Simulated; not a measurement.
# What PBE and HSE06 cost for W17CuSe36

The system is a supercell of composition W17CuSe36 with a charge of −1 per cell. A run at the HSE06 level (54 atoms, 1×1×1 shifted k mesh) needed 3.8 min, on one NVIDIA H100 GPU and 2 threads of an AMD EPYC 7R13 (Zen 3), building on an earlier run. Every run below took under five minutes.

Cell: 54 atoms, edges of 9.750, 9.750 and 12.826 Å, angles of 90°, 90° and 120°, 19.55 Å³ per atom. Single points with forces, computed with an electronic-structure code. Settings: spin-polarised; total moment held. Hardware for each run: one NVIDIA H100 GPU and 2 threads of an AMD EPYC 7R13 (Zen 3).
- LDA (plane waves to 420 eV with PAW (an earlier set); 1×1×1 shifted mesh): 22 s; gap 0.11 eV, largest force 0.502 eV/Å, net moment 2.00 μB
- PBE (plane waves to 420 eV with PAW (an earlier set); 1×1×1 mesh; started from an earlier run): 16 s; gap 0.10 eV, largest force 0.729 eV/Å, net moment 2.00 μB
- r²SCAN (plane waves to 500 eV with PAW (an earlier set); 1×1×1 shifted mesh): 25 s; gap 0.18 eV, largest force 0.455 eV/Å, net moment 2.00 μB
- HSE06 (plane waves to 420 eV with PAW (an earlier set); 1×1×1 shifted mesh; started from an earlier run; also populations, field gradients and analysis of states): 3.8 min; largest force 0.717 eV/Å

No ratio to PBE is drawn for r²SCAN or HSE06, since the runs differ in settings. At one k point in this cell, the results of HSE06 may be off.

Each time is the wall time of a single run on a host shared with other jobs, which makes it rough. Other jobs may have used the GPU too. The times of the program are those of a development build of December 2026. With spin, its times can include a search for a lower state. Gaps lie between the cell's highest filled and lowest empty level on the k mesh. The 1×1×1 mesh is coarse, and a denser one would cost more. Results belong to these settings; their convergence is not shown here.
